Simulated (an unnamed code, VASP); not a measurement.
# What r²SCAN cost for KAsH6

The system is a crystal of composition KAsH6. A relaxation of cell and atoms at the r²SCAN+rVV10 level (8 atoms, 6×6×6 k mesh) finished in 30 s in the unnamed code, on 4 threads of an Arm Neoverse V1.

Starting cell: 8 atoms, space group R-3m, edges of 5.001 Å, angles of 59.1°, 10.83 Å³ per atom. Relaxation of cell and atoms, run with the unnamed code. Further output: fields on a grid. Settings: plane waves to 500 eV with PAW; a 6×6×6 k mesh; no spin polarisation. r²SCAN+rVV10 took 30 s on 4 threads of an Arm Neoverse V1. Result: relaxed volume 11.06 Å³/atom, gap 0.02 eV.

Another cell: 8 atoms, space group R-3m, edges of 4.555 Å, angles of 98.9°, 11.33 Å³ per atom. Single point with forces and stress, computed with VASP 6.6.1. Settings: plane waves to 520 eV with PAW (As, H, K_sv); a 4×4×4 k mesh; no spin polarisation; PBEsol. Result: gap 0.27 eV, pressure 0.2 GPa, largest force 0.044 eV/Å.

The r²SCAN+rVV10 run was launched with `dft run input.yaml --threads 4 --pin off --max-ram 4608MiB --backend cpu --events-out ev --progress --plain --runs-dir out`.

Each time is the wall time of a single run on a host shared with other jobs, which makes it rough. The unnamed code was a development build of December 2026, and later builds may differ in speed. Gaps are read on the k mesh, which can miss the band edges. The results hold for the settings shown, and need not be converged.
